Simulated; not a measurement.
# Al31GeN32 at 2 levels of theory: results, times and hardware

The system is a supercell of composition Al31GeN32 with a charge of −1 per cell. A run at the HSE06 level (64 atoms, 1×1×1 shifted k mesh) took 13 s, on one NVIDIA GB200 GPU and 8 threads of an Arm Neoverse V2. Every run below took under a minute.

Cell: 64 atoms, edges of 8.755 Å, angles of 90°, 10.49 Å³ per atom. Single point with forces, populations and analysis of states, run with an electronic-structure code. Settings: plane waves to 420 eV with PAW; a 1×1×1 shifted k mesh; spin-polarised; symmetry off. HSE06 took 13 s on one NVIDIA GB200 GPU and 8 threads of an Arm Neoverse V2. Result: gap 0.48 eV, largest force 0.103 eV/Å, net moment 2.00 μB.

At one k point in this cell, the results of HSE06 may be off.

Starting cell: 64 atoms, edges of 8.755 Å, angles of 90°, 10.49 Å³ per atom. Its atoms' positions may differ from those above. Relaxation of the atoms, computed with an electronic-structure code. Further output: populations. Settings: plane waves to 420 eV with PAW; a 1×1×1 shifted k mesh; no spin polarisation; symmetry off. PBEsol took 4.7 s on one NVIDIA GB200 GPU and 8 threads of an Arm Neoverse V2. Result: gap 0.05 eV.

The HSE06 run was launched with `dft run in.yaml --threads 8 --pin off --max-ram 118750MiB --runs-dir r --events-out ev --progress --plain --backend cuda --devices 0, --max-vram 170GiB`.

Times are wall-clock times, each measured once on a host shared with other jobs, which makes it rough. Other jobs may have used the GPU too. The times of the program are those of a development build of December 2026. With spin, its times can include a search for a lower state. Gaps lie between the cell's highest filled and lowest empty level on the k mesh. The 1×1×1 mesh is coarse, and a denser one would cost more. Some runs may not have reached the lowest state. The results hold for the settings shown, and need not be converged.
